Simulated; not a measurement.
# KVS2 at 2 levels of theory: results, times and hardware

The system is a crystal of composition KVS2. A run at the r²SCAN+U level (4 atoms, 6×6×6 k mesh) took 28 s, on 4 threads of an Intel Xeon Platinum 8488C (Sapphire Rapids). Every run below took under a minute.

Cell: 4 atoms, space group R-3m, edges of 7.202 Å, angles of 30.4°, 21.24 Å³ per atom. Single points with forces, stress and populations, computed with an electronic-structure code. Settings: a 6×6×6 k mesh; spin-polarised.

| Method | Basis | Gap (eV) | Pressure (GPa) | Largest force (eV/Å) | Net moment (μB) | Wall time | Hardware | Notes |
| --- | --- | --- | --- | --- | --- | --- | --- | --- |
| LDA+U | PAW, 420 eV | 2.09 | −5.0 | 1.247 | 0.00 | 1.7 s | 2 threads, AMD EPYC 9R45 (Zen 5) | U = 7 eV on V; total moment held |
| r²SCAN+U | PAW, 500 eV | 1.02 | −2.3 | 1.215 | 2.00 | 28 s | 4 threads, Intel Xeon Platinum 8488C (Sapphire Rapids) | U = 1 eV on V; also fields on a grid |

No ratio is drawn from the two times, since the runs differ in hardware and settings. The forces show that the atoms are well away from equilibrium.

The r²SCAN+U run was launched with `dft run input.yaml --threads 4 --pin off --max-ram 6144MiB --backend cpu --events-out ev --progress --plain --runs-dir out`.

Times are wall-clock times, each measured once on a host shared with other jobs, which makes it rough. The times of the program are those of a development build of December 2026. With spin, its times can include a search for a lower state. Gaps are read on the k mesh, which can miss the band edges. The results hold for the settings shown, and need not be converged.
